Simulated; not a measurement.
C4H9BSe: results and run times by method

C4H9BSe (SMILES BC1C[Se]C1C) has 15 atoms, and is taken here as neutral and with spin multiplicity 1. A run at the CCSD(T)/def2-SVP level (147 basis functions) needed 50 s, on 2 threads of an Intel Xeon at 2.7 GHz. Every run below took under a minute.

Neighbour distances include: C–Se 1.99 to 2.01 Å, C–C 1.52 to 1.55 Å, B–C 1.55 Å, C–H 1.10 to 1.12 Å. Single points, computed with an electronic-structure code. Hardware for each run: 2 threads of an Intel Xeon at 2.7 GHz.

Method   Basis                       Energy (hartree)  Correlation energy (hartree)  Wall time  Notes
MP2      def2-TZVPP (329 functions)  −2582.31394       −1.06061                      18 s       14 frozen orbitals
CCSD(T)  def2-SVP (147 functions)    −2581.73159       −0.97320                      50 s       14 frozen orbitals

No ratio is drawn from the two times, since the runs differ in settings.

Another geometry was used too. Neighbour distances include: C–Se 1.98 to 2.01 Å, C–C 1.51 to 1.54 Å, B–C 1.57 Å, C–H 1.09 to 1.10 Å. Single point, run with an electronic-structure code. Settings: def2-SVP (147 functions); no search from other starts. r²SCAN-D4 took 3.3 s on 2 threads of an Intel Xeon at 2.7 GHz. Result: energy −2583.64307 hartree, HOMO–LUMO gap 2.82 eV.

The CCSD(T)/def2-SVP run was launched with:
    dft run input.yaml --threads 2 --pin off --max-ram 5220MiB --events-out events.jsonl --progress --plain --runs-dir runs

Times are wall-clock times, each measured once on a shared host, where other jobs can slow it. The program was a development build of December 2026, and later builds may differ in speed. Unless noted, its times include a search for a lower state from other starts. Results belong to these settings; their convergence is not shown here.
